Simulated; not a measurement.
Timings for RuH: PBE, CCSDTQ and more

RuH has 2 atoms, and is taken here with a charge of +1 and with spin multiplicity 1. A run at the CCSDTQ/def2-SVP level (36 basis functions) finished in 27 s, on one NVIDIA H100 GPU and 2 threads of an AMD EPYC 7R13 (Zen 3). Every run below took under a minute.

Neighbour distances: Ru–H 1.58 Å. Single points, computed with an electronic-structure code. Settings: core potential.

Method    Basis                      Energy (hartree)  Correlation energy (hartree)  Wall time  Hardware                                            Notes
BLYP      def2-TZVPP (70 functions)  −95.06020         –                             22 s       1 thread, AMD EPYC 7R13 (Zen 3)                     unrestricted
PBE       def2-TZVPP (70 functions)  −95.09805         –                             14 s       1 thread, AMD EPYC 7R13 (Zen 3)                     unrestricted
r²SCAN    def2-TZVPP (70 functions)  −95.11795         –                             26 s       1 thread, AMD EPYC 7R13 (Zen 3)                     unrestricted
HF        def2-TZVPP (70 functions)  −94.37669         –                             3.9 s      1 thread, AMD EPYC 7R13 (Zen 3)                     unrestricted
B3LYP     def2-TZVPP (70 functions)  −95.12060         –                             8.5 s      1 thread, AMD EPYC 7R13 (Zen 3)                     unrestricted
PBE0      def2-TZVPP (70 functions)  −95.07214         –                             6.5 s      1 thread, AMD EPYC 7R13 (Zen 3)                     unrestricted
ωB97M-V   def2-TZVPP (70 functions)  −94.99463         –                             43 s       1 thread, AMD EPYC 7R13 (Zen 3)                     unrestricted
B2PLYP    def2-TZVPP (70 functions)  −94.89979         –                             15 s       1 thread, AMD EPYC 7R13 (Zen 3)                     4 frozen orbitals; unrestricted
RPA@PBE   def2-TZVPP (70 functions)  −94.70810         −0.35457                      23 s       1 thread, AMD EPYC 7R13 (Zen 3)                     4 frozen orbitals; unrestricted
CCSD(T)   def2-TZVPP (70 functions)  −94.57185         −0.23921                      6.5 s      1 thread, AMD EPYC 7R13 (Zen 3)                     4 frozen orbitals
CCSDT(Q)  def2-TZVPP (70 functions)  −94.57546         −0.24282                      33 s       1 × NVIDIA H100 + 2 threads, AMD EPYC 7R13 (Zen 3)  4 frozen orbitals
CCSDTQ    def2-SVP (36 functions)    −94.48421         −0.17739                      27 s       1 × NVIDIA H100 + 2 threads, AMD EPYC 7R13 (Zen 3)  4 frozen orbitals

No ratio to PBE/def2-TZVPP is drawn for the higher levels, because of different hardware or settings or searches for a lower state. ⟨S²⟩ of the unrestricted determinant reaches 1.48, against 0.00 for a pure spin state. CCSDT(Q)/def2-TZVPP lies 3.61 millihartree below CCSD(T)/def2-TZVPP. The T1 diagnostic reaches 0.046, so coupled cluster is less dependable here than usual.

The CCSDTQ/def2-SVP run was launched with:
    dft run in.yaml --threads 2 --pin off --events-out ev --progress --plain --max-ram 24576MiB --backend cuda --devices 0, --max-vram 18GiB

Each time is the wall time of a single run on a shared host, where other jobs can slow it. Other jobs may have used the GPU too. The times of the program are those of a development build of December 2026. Unless noted, its times include a search for a lower state from other starts. The results hold for the settings shown, and need not be converged.
